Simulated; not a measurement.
How long does PBE0 take for CH2BrClGe?

CH2BrClGe (SMILES [Cl][Ge-]1[CH2][Br+]1) has 6 atoms, and is taken here as neutral and with spin multiplicity 3, which need not be its ground state. A run at the PBE0/def2-TZVPD level (212 basis functions) took 69 s, on 1 thread of an Intel Xeon at 2.5 GHz (Skylake/Cascade Lake). Every run below took under five minutes.

Neighbour distances include: Ge–Br 2.78 Å, Ge–Cl 2.23 Å, C–Br 1.99 Å, Ge–C 2.03 Å. Single point, run with an electronic-structure code. Settings: def2-TZVPD (212 functions); unrestricted. PBE0 took 69 s on 1 thread of an Intel Xeon at 2.5 GHz (Skylake/Cascade Lake). Result: energy −5149.87165 hartree.

Another geometry was used too. Neighbour distances include: Ge–Br 2.70 Å, Ge–Cl 2.16 Å, C–Br 1.97 Å, Ge–C 2.08 Å. Single point, computed with an electronic-structure code. Settings: def2-SVP (106 functions); unrestricted; no search from other starts. r²SCAN-D4 took 13 s on 1 thread of an Intel Xeon at 2.5 GHz (Skylake/Cascade Lake). Result: energy −5149.77585 hartree.

The PBE0/def2-TZVPD run was launched with:
    dft run input.yaml --threads 1 --pin off --max-ram 2610MiB --events-out events.jsonl --progress --plain --runs-dir runs

Each time is the wall time of a single run on a host shared with other jobs, which makes it rough. The times of the program are those of a development build of December 2026. Unless noted, its times include a search for a lower state from other starts. Results belong to these settings; their convergence is not shown here.
